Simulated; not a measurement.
# Timings for C4H2B: HF and r²SCAN

C4H2B (SMILES B=C=CC#[C-]) has 7 atoms, and is taken here with a charge of −1 and with spin multiplicity 1. A run at the r²SCAN-D4/def2-SVPD level (116 basis functions) took 1.8 s, on 2 threads of an Arm Neoverse V1. Every run below took under ten seconds.

Neighbour distances: C–C 1.25 to 1.39 Å, B–C 1.34 Å, C–H 1.11 Å, B–H 1.16 Å. Single points, computed with an electronic-structure code. Hardware for each run: 2 threads of an Arm Neoverse V1.
- r²SCAN-D4 (def2-SVPD, 116 functions; no search from other starts): 1.8 s; energy −178.07994 hartree
- HF (STO-3G, 27 functions): 0.10 s; energy −174.75126 hartree

No cost ratio is given, since the runs differ in settings.

The r²SCAN-D4/def2-SVPD run was launched with `dft run input.yaml --threads 2 --pin off --max-ram 4350MiB --events-out events.jsonl --progress --plain --runs-dir runs`.

Each time is the wall time of a single run on a shared host, where other jobs can slow it. The program was a development build of December 2026, and later builds may differ in speed. Unless noted, its times include a search for a lower state from other starts. Results belong to these settings; their convergence is not shown here.
